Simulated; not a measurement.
# What PBE and B3LYP cost for Ag13Cl4

Ag13Cl4 has 17 atoms, and is taken here as neutral and with spin multiplicity 2. A run at the B3LYP-D4/def2-TZVP level (668 basis functions) took 18 s, on one NVIDIA H100 GPU and 2 threads of an AMD EPYC 7R13 (Zen 3), building on an earlier run. Every run below took under a minute.

Neighbour distances: Ag–Ag 2.71 to 3.13 Å, Ag–Cl 2.36 Å. Single points, computed with an electronic-structure code. Settings: def2-TZVP (668 functions); unrestricted; no search from other starts; density fitting; core potential. Each one ran with one NVIDIA H100 GPU and 2 threads of an AMD EPYC 7R13 (Zen 3).

| Method | Energy (hartree) | Wall time | Notes |
| --- | --- | --- | --- |
| PBE-D4 | −3751.92552 | 13 s | started from an earlier run |
| B3LYP-D4 | −3753.20816 | 18 s | started from an earlier run |
| PBE0-D4 | −3751.77175 | 21 s |  |

No ratio to PBE-D4 is drawn for B3LYP-D4 or PBE0-D4, because of different settings or a start from an earlier run.

The B3LYP-D4 run was launched with `dft run in.yaml --threads 2 --pin off --events-out ev --progress --plain --max-ram 20480MiB --backend cuda --devices 0, --max-vram 18GiB`.

Times are wall-clock times, each measured once on a shared host, where other jobs can slow it. Other jobs may have used the GPU too. The program was a development build of December 2026, and later builds may differ in speed. The results hold for the settings shown, and need not be converged.
